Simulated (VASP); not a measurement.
# BNH4F4: results and run times by method

The system is a periodic cell of composition BNH4F4. A run at the r²SCAN level (40 atoms, 3×4×3 k mesh) finished in 3.2 min in VASP, on one NVIDIA H100 GPU and 4 MPI ranks on an AMD EPYC 7R13 (Zen 3).

Cell: 40 atoms, space group Pnma, edges of 8.950, 5.781 and 7.232 Å, angles of 90°, 9.36 Å³ per atom. Single points with forces, stress and field gradients, run with VASP 6.6.1. Settings: a 3×4×3 k mesh; no spin polarisation.

| Method | Basis | Gap (eV) | Pressure (GPa) | Largest force (eV/Å) | Wall time | Hardware |
| --- | --- | --- | --- | --- | --- | --- |
| PBE | PAW (B, F, H, N), 520 eV | 7.47 | 0.2 | 0.148 | 17 min | 1 MPI rank, AMD EPYC 7R13 (Zen 3) |
| r²SCAN | PAW (B, F, H, N), 580 eV | 8.25 | −3.2 | 0.398 | 3.2 min | 1 × NVIDIA H100 + 4 MPI ranks, AMD EPYC 7R13 (Zen 3) |

No ratio is drawn from the two times, since the runs differ in hardware and settings. The time of r²SCAN includes a first step with PBE, which took 91 s. A busy host probably lengthened the run of r²SCAN.

Each step of the r²SCAN run was launched with `mpirun -np 4 vasp_std > vasp.out`.

Each time is the wall time of a single run on a host shared with other jobs, which makes it rough. Other jobs may have used the GPU too. Gaps are read on the k mesh, which can miss the band edges. The results hold for the settings shown, and need not be converged.
